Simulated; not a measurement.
Timings for CH3Mg: PBE, CCSD(T) and more

CH3Mg has 5 atoms, and is taken here with a charge of −1 and with spin multiplicity 1. A run at the CCSD(T)/def2-TZVPPD level (123 basis functions) needed 9.0 s, on 2 threads of an Arm Neoverse V2.

Neighbour distances: Mg–C 2.20 Å, C–H 1.10 Å. Single points, run with an electronic-structure code. Settings: def2-TZVPPD (123 functions). Each one ran with 2 threads of an Arm Neoverse V2.

Method     Energy (hartree)  Correlation energy (hartree)  HOMO–LUMO gap (eV)  Wall time  Notes
PBE-D4     −239.80783        –                             –                   0.90 s
r²SCAN-D4  −239.93075        –                             –                   2.0 s
B3LYP-D4   −240.02315        –                             –                   1.1 s
PBE0-D4    −239.83220        –                             2.38                0.95 s
ωB97M-V    −239.94278        –                             –                   4.5 s
CCSD(T)    −239.63991        −0.43927                      –                   9.0 s      2 frozen orbitals

On like hardware and at like settings, ωB97M-V took about 2.3 times as long as r²SCAN-D4, and CCSD(T) about 4.6 times. No ratio to r²SCAN-D4 is drawn for PBE0-D4, because of a very short run. The highest filled level lies above zero in at least one run, where the extra charge is then held only by the finite basis.

The CCSD(T) run was launched with:
    dft run in.yaml --threads 2 --pin off --events-out ev --progress --plain --max-ram 4352MiB

Times are wall-clock times, each measured once on a host shared with other jobs, which makes it rough. The times of the program are those of a development build of December 2026. Unless noted, its times include a search for a lower state from other starts. The results hold for the settings shown, and need not be converged.
